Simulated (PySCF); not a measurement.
# How long does B3LYP take for C10H20FO5P?

C10H20FO5P (SMILES CCOP(=O)(C=CC(O)C(C)(F)CO)OCC) has 37 atoms, and is taken here as neutral and with spin multiplicity 1. An NMR calculation at the B3LYP/pcSseg-1 level (396 basis functions) took 4.6 min in PySCF, on 1 thread of an Intel Xeon at 2.3 GHz. Every run below took under ten minutes.

Neighbour distances include: P–O 1.47 to 1.61 Å, C–P 1.81 Å, C–F 1.40 Å, C–O 1.40 to 1.42 Å. NMR calculations, run with PySCF 2.14.0 (with in-house routines). Settings: pcSseg-1 (396 functions); density fitting. Each one ran with 1 thread of an Intel Xeon at 2.3 GHz.
- PBE: 5.7 min; mean C shielding 108.2 ppm, mean H shielding 28.82 ppm, HOMO–LUMO gap 4.31 eV
- B3LYP: 4.6 min; mean C shielding 107.5 ppm, mean H shielding 29.01 ppm, HOMO–LUMO gap 6.48 eV
- PBE0 (also fields on a grid): 5.6 min; mean C shielding 113.8 ppm, mean H shielding 28.90 ppm, HOMO–LUMO gap 6.91 eV

On like hardware and at like settings, B3LYP took about 0.81 times as long as PBE. A ratio under one can come from fewer iterations or a quieter host. No ratio to PBE is drawn for PBE0, since the runs differ in settings.

Each time is the wall time of a single run on a host shared with other jobs, which makes it rough. The results hold for the settings shown, and need not be converged.
